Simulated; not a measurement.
# C3H4CuN: results and run times by method

C3H4CuN has 9 atoms, and is taken here with a charge of +1 and with spin multiplicity 2. A run at the PBE0-D4/def2-TZVP level (193 basis functions) took 11 s, on 4 threads of an Arm Neoverse V2, building on an earlier run. Every run below took under a minute.

Neighbour distances: Cu–C 1.86 to 2.05 Å, C–N 1.17 Å, C–C 1.37 Å, C–H 1.10 Å. Single points, run with an electronic-structure code. Settings: def2-TZVP (193 functions); unrestricted; no search from other starts; started from an earlier run. Each one ran with 4 threads of an Arm Neoverse V2.
- PBE-D4: 3.2 s; energy −1811.24581 hartree
- r²SCAN-D4: 14 s; energy −1811.58755 hartree
- PBE0-D4: 11 s; energy −1811.23448 hartree

No ratio to PBE-D4 is drawn for r²SCAN-D4 or PBE0-D4, because of a start from an earlier run.

The PBE0-D4 run was launched with `dft run in.yaml --threads 4 --pin off --events-out ev --progress --plain --max-ram 3916MiB`.

Each time is the wall time of a single run on a host shared with other jobs, which makes it rough. The times of the program are those of a development build of December 2026. The results hold for the settings shown, and need not be converged.
